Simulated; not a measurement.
# How long does CCSD(T) take for C5Ge?

C5Ge has 6 atoms, and is taken here as neutral and with spin multiplicity 1. A run at the CCSD(T)/def2-TZVPP level (203 basis functions) finished in 79 s, on 4 threads of an Arm Neoverse V2, building on an earlier run. Every run below took under five minutes.

Neighbour distances: Ge–C 1.95 Å, C–C 1.29 to 1.49 Å. Single points, run with an electronic-structure code. Settings: no search from other starts; started from an earlier run. Each run used 4 threads of an Arm Neoverse V2.

| Method | Basis | Energy (hartree) | Correlation energy (hartree) | HOMO–LUMO gap (eV) | Dipole (D) | Wall time | Notes |
| --- | --- | --- | --- | --- | --- | --- | --- |
| BLYP-D4 | def2-TZVP (203 functions) | −2267.32779 | – | 1.23 | – | 1.7 s |  |
| PBE-D4 | def2-TZVP (203 functions) | −2266.75662 | – | 1.16 | 8.09 | 1.8 s | also forces |
| r²SCAN-D4 | def2-TZVP (203 functions) | −2267.17217 | – | 1.56 | – | 3.4 s |  |
| CAM-B3LYP-D4 | def2-TZVP (203 functions) | −2267.29698 | – | 5.18 | – | 2.8 s |  |
| PBE0-D4 | def2-TZVP (203 functions) | −2266.79781 | – | 3.02 | – | 3.4 s |  |
| B2PLYP | def2-TZVP (203 functions) | −2266.76534 | – | – | – | 4.0 s | 14 frozen orbitals |
| MP2 | def2-TZVP (203 functions) | −2265.40200 | −0.94026 | – | – | 2.6 s | 14 frozen orbitals |
| CCSD(T) | def2-TZVPP (203 functions) | −2265.46259 | −1.00085 | – | – | 79 s | 14 frozen orbitals |

No ratio to PBE-D4/def2-TZVP is drawn for the higher levels, since the runs differ in settings.

The CCSD(T)/def2-TZVPP run was launched with `dft run in.yaml --threads 4 --pin off --events-out ev --progress --plain --max-ram 4787MiB`.

Each time is the wall time of a single run on a host shared with other jobs, which makes it rough. The program was a development build of December 2026, and later builds may differ in speed. Results belong to these settings; their convergence is not shown here.
